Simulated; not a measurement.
# RuIr5: results and run times by method

The system is a crystal of composition RuIr5. A run at the r²SCAN level (6 atoms, 14×14×4 k mesh) finished in 5.8 min, on 1 thread of an Arm Neoverse N1. Every run below took under ten minutes.

Cell: 6 atoms, space group P4/mmm, edges of 2.729, 2.729 and 11.579 Å, angles of 90°, 14.38 Å³ per atom. Single points with forces, stress, bands on a path, DOS, Bader charges, populations and fields on a grid, run with an electronic-structure code. Settings: a 14×14×4 k mesh; no spin polarisation. Each one ran with 1 thread of an Arm Neoverse N1.

| Method | Basis | Gap (eV) | Pressure (GPa) | Largest force (eV/Å) | Wall time |
| --- | --- | --- | --- | --- | --- |
| PBE | PAW, 420 eV | none | 0.0 | 0.003 | 3.3 min |
| r²SCAN | PAW, 500 eV | none | −7.2 | 0.033 | 5.8 min |

No ratio is drawn from the two times, since the runs differ in settings.

The r²SCAN run was launched with `dft run input.yaml --threads 1 --pin off --max-ram 2560MiB --backend cpu --events-out ev --progress --plain --runs-dir out`.

Times are wall-clock times, each measured once on a shared host, where other jobs can slow it. The program was a development build of December 2026, and later builds may differ in speed. The results hold for the settings shown, and need not be converged.
